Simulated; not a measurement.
# What HF and r²SCAN cost for C2H7BMg

C2H7BMg has 11 atoms, and is taken here as neutral and with spin multiplicity 1. A run at the r²SCAN-D4/def2-SVP level (95 basis functions) needed 1.8 s, on 2 threads of an Arm Neoverse V1. Every run below took under ten seconds.

Neighbour distances include: Mg–C 2.51 Å, Mg–B 2.41 Å, C–C 1.34 Å, B–C 1.55 Å. Single points, computed with an electronic-structure code. Each one ran with 2 threads of an Arm Neoverse V1.

| Method | Basis | Energy (hartree) | Wall time | Notes |
| --- | --- | --- | --- | --- |
| r²SCAN-D4 | def2-SVP (95 functions) | −304.99471 | 1.8 s | no search from other starts |
| HF | STO-3G (31 functions) | −300.22952 | 0.12 s |  |

No ratio is drawn from the two times, since the runs differ in settings.

The r²SCAN-D4/def2-SVP run was launched with `dft run input.yaml --threads 2 --pin off --max-ram 4350MiB --events-out events.jsonl --progress --plain --runs-dir runs`.

Each time is the wall time of a single run on a host shared with other jobs, which makes it rough. The program was a development build of December 2026, and later builds may differ in speed. Unless noted, its times include a search for a lower state from other starts. Results belong to these settings; their convergence is not shown here.
